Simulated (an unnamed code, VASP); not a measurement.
# What r²SCAN cost for Sr2PdSb2

The system is a crystal of composition Sr2PdSb2. A relaxation of cell and atoms at the r²SCAN+rVV10 level (5 atoms, 6×6×6 k mesh) needed 2.4 min in the unnamed code, on 2 threads of an AMD EPYC (Zen 3).

Starting cell: 5 atoms, space group R-3m, edges of 10.775 Å, angles of 22.3°, 31.69 Å³ per atom. Relaxation of cell and atoms, computed with the unnamed code. Settings: plane waves to 500 eV with PAW; a 6×6×6 k mesh; no spin polarisation. r²SCAN+rVV10 took 2.4 min on 2 threads of an AMD EPYC (Zen 3). Result: relaxed volume 32.30 Å³/atom, no gap.

Another cell: 10 atoms, edges of 10.748, 21.475 and 10.751 Å, angles of 22.4°, 22.5° and 22.4°, 31.73 Å³ per atom. Single point with forces, stress and fields on a grid, run with VASP 6.6.1. Settings: plane waves to 500 eV with PAW (Pd, Sb, Sr_sv); a 6×4×6 k mesh; no spin polarisation; PBEsol. Result: no gap, pressure 0.2 GPa, largest force 0.034 eV/Å.

A busy host probably lengthened the run of PBEsol.

The r²SCAN+rVV10 run was launched with `dft run input.yaml --threads 2 --pin off --max-ram 2211MiB --backend cpu --events-out ev --progress --plain --runs-dir out`.

Each time is the wall time of a single run on a host shared with other jobs, which makes it rough. The unnamed code was a development build of December 2026, and later builds may differ in speed. Results belong to these settings; their convergence is not shown here.
